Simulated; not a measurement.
# In2SiNH2F: results and run times by method

In2SiNH2F has 7 atoms, and is taken here as neutral and with spin multiplicity 1. A run at the r²SCAN-D4/def2-SVP level (108 basis functions) took 1.7 s, on 2 threads of an Intel Xeon 6975P-C (Granite Rapids).

Neighbour distances include: In–Si 2.99 to 3.08 Å, In–N 2.44 to 2.65 Å, Si–F 1.78 Å, Si–N 1.69 Å. No bond of normal length joins In2SiNHF and H, which come within 2.47 Å. Single points, run with an electronic-structure code. Each one ran with 2 threads of an Intel Xeon 6975P-C (Granite Rapids).

| Method | Basis | Energy (hartree) | HOMO–LUMO gap (eV) | Wall time | Notes |
| --- | --- | --- | --- | --- | --- |
| r²SCAN-D4 | def2-SVP (108 functions) | −825.44389 | 2.44 | 1.7 s | no search from other starts; core potential |
| HF | STO-3G (75 functions) | −11804.14783 | – | 1.3 s |  |

No ratio is drawn from the two times, since the runs differ in settings.

The r²SCAN-D4/def2-SVP run was launched with `dft run input.yaml --threads 2 --pin off --max-ram 4350MiB --events-out events.jsonl --progress --plain --runs-dir runs`.

Times are wall-clock times, each measured once on a shared host, where other jobs can slow it. The times of the program are those of a development build of December 2026. Unless noted, its times include a search for a lower state from other starts. The results hold for the settings shown, and need not be converged.
